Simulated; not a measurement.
# Ga33Sb31: results and run times by method

The system is a supercell of composition Ga33Sb31 with a charge of +2 per cell. A run at the HSE06 level (64 atoms, 1×1×1 shifted k mesh) finished in 54 s, on one NVIDIA GB200 GPU and 8 threads of an Arm Neoverse V2.

Cell: 64 atoms, edges of 12.227 Å, angles of 90°, 28.56 Å³ per atom. Single point with forces, populations and analysis of states, computed with an electronic-structure code. Settings: plane waves to 420 eV with PAW; a 1×1×1 shifted k mesh; no spin polarisation; symmetry off. HSE06 took 54 s on one NVIDIA GB200 GPU and 8 threads of an Arm Neoverse V2. Result: largest force 0.252 eV/Å.

At one k point in this cell, the results of HSE06 may be off.

Starting cell: 64 atoms, edges of 12.227 Å, angles of 90°, 28.56 Å³ per atom. Its atoms' positions may differ from those above. Relaxation of the atoms, run with an electronic-structure code. Further output: populations. Settings: plane waves to 420 eV with PAW; a 1×1×1 shifted k mesh; no spin polarisation; symmetry off. PBEsol took 4.4 s on one NVIDIA GB200 GPU and 8 threads of an Arm Neoverse V2. Result: gap 0.44 eV.

The HSE06 run was launched with `dft run in.yaml --threads 8 --pin off --max-ram 118750MiB --runs-dir r --events-out ev --progress --plain --backend cuda --devices 0, --max-vram 170GiB`.

Each time is the wall time of a single run on a shared host, where other jobs can slow it. Other jobs may have used the GPU too. The program was a development build of December 2026, and later builds may differ in speed. Gaps lie between the cell's highest filled and lowest empty level on the k mesh. Results belong to these settings; their convergence is not shown here.
